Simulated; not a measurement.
# CHGeP: results and run times by method

CHGeP has 4 atoms, and is taken here as neutral and with spin multiplicity 1. A run at the CCSDT(Q)/cc-pVDZ level (64 basis functions) finished in 59 s, on 1 thread of an Arm Neoverse V2.

Neighbour distances: Ge–P 2.08 Å, Ge–C 1.75 Å, C–H 1.08 Å. Single points, computed with an electronic-structure code. Settings: cc-pVDZ (64 functions). Each one ran with 1 thread of an Arm Neoverse V2.

| Method | Energy (hartree) | Correlation energy (hartree) | Wall time | Notes |
| --- | --- | --- | --- | --- |
| PBE | −2456.34899 | – | 30 s | unrestricted |
| r²SCAN | −2456.80904 | – | 92 s | unrestricted |
| HF | −2454.36757 | – | 17 s | unrestricted |
| B3LYP | −2456.92529 | – | 34 s | unrestricted |
| PBE0 | −2456.42207 | – | 31 s | unrestricted |
| r²SCAN0 | −2456.77484 | – | 77 s | unrestricted |
| B2PLYP | −2456.26791 | – | 61 s | 20 frozen orbitals; unrestricted |
| RPA@PBE | −2454.84204 | −0.53821 | 46 s | 20 frozen orbitals; unrestricted |
| CCSDT(Q) | −2454.70330 | −0.38862 | 59 s | 20 frozen orbitals |

No ratio to PBE is drawn for the higher levels, because of different settings or searches for a lower state. ⟨S²⟩ of the unrestricted determinant reaches 1.73, against 0.00 for a pure spin state. The T1 diagnostic reaches 0.061, so coupled cluster is less dependable here than usual.

The CCSDT(Q) run was launched with `dft run in.yaml --threads 1 --pin off --events-out ev --progress --plain --max-ram 2393MiB`.

Each time is the wall time of a single run on a shared host, where other jobs can slow it. The times of the program are those of a development build of December 2026. Unless noted, its times include a search for a lower state from other starts. Results belong to these settings; their convergence is not shown here.
